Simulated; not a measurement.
# How long does CCSD(T) take for BSiH3F?

BSiH3F has 6 atoms, and is taken here with a charge of −1 and with spin multiplicity 1. A run at the CCSD(T)/def2-TZVPPD level (176 basis functions) finished in 23 s, on 2 threads of an Arm Neoverse V2. Every run below took under a minute.

Neighbour distances include: Si–F 1.97 Å, B–Si 2.02 Å, B–F 1.59 Å, Si–H 1.55 Å. Single points, run with an electronic-structure code. Settings: def2-TZVPPD (176 functions). Each run used 2 threads of an Arm Neoverse V2.

| Method | Energy (hartree) | Correlation energy (hartree) | HOMO–LUMO gap (eV) | Wall time | Notes |
| --- | --- | --- | --- | --- | --- |
| PBE-D4 | −415.77406 | – | – | 1.4 s |  |
| r²SCAN-D4 | −415.96948 | – | – | 2.6 s |  |
| B3LYP-D4 | −416.09692 | – | – | 2.1 s |  |
| PBE0-D4 | −415.80324 | – | 3.87 | 1.7 s |  |
| ωB97M-V | −415.99374 | – | – | 6.0 s |  |
| CCSD(T) | −415.39031 | −0.55496 | – | 23 s | 7 frozen orbitals |

At the same numerical settings on the same kind of machine, r²SCAN-D4 took about 1.8 times as long as PBE-D4, ωB97M-V about 4.1 times and CCSD(T) about 16 times.

The CCSD(T) run was launched with `dft run in.yaml --threads 2 --pin off --events-out ev --progress --plain --max-ram 4352MiB`.

Times are wall-clock times, each measured once on a host shared with other jobs, which makes it rough. The program was a development build of December 2026, and later builds may differ in speed. Unless noted, its times include a search for a lower state from other starts. Results belong to these settings; their convergence is not shown here.
